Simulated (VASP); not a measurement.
# The cost of calculations on SbCl2F

The system is SbCl2F in a periodic box. A run at the r²SCAN0-D4 level (4 atoms, 1×1×1 k mesh) finished in 22 min in VASP, with 1 MPI rank on an Intel Xeon Platinum 8488C (Sapphire Rapids).

Cell: 4 atoms, edges of 12.000, 11.000 and 12.000 Å, angles of 90°. Single points with forces and stress, run with VASP 6.6.1. Settings: plane waves to 520 eV with PAW (Cl, F, Sb); a 1×1×1 k mesh; no spin polarisation. Each run used 1 MPI rank on an Intel Xeon Platinum 8488C (Sapphire Rapids).
- PBE: 2.9 min; gap 4.93 eV, largest force 0.928 eV/Å
- r²SCAN0-D4: 22 min; gap 7.16 eV, largest force 0.354 eV/Å

No ratio is drawn from the two times, since the runs differ in settings. From PBE to r²SCAN0-D4 the gap goes from 4.93 to 7.16 eV. The time of r²SCAN0-D4 includes a first step with PBE, which took 1.9 min.

Each step of the r²SCAN0-D4 run was launched with `mpirun -np 1 vasp_gam > vasp.out`.

Each time is the wall time of a single run on a host shared with other jobs, which makes it rough. Gaps lie between the cell's highest filled and lowest empty level on the k mesh. Results belong to these settings; their convergence is not shown here.
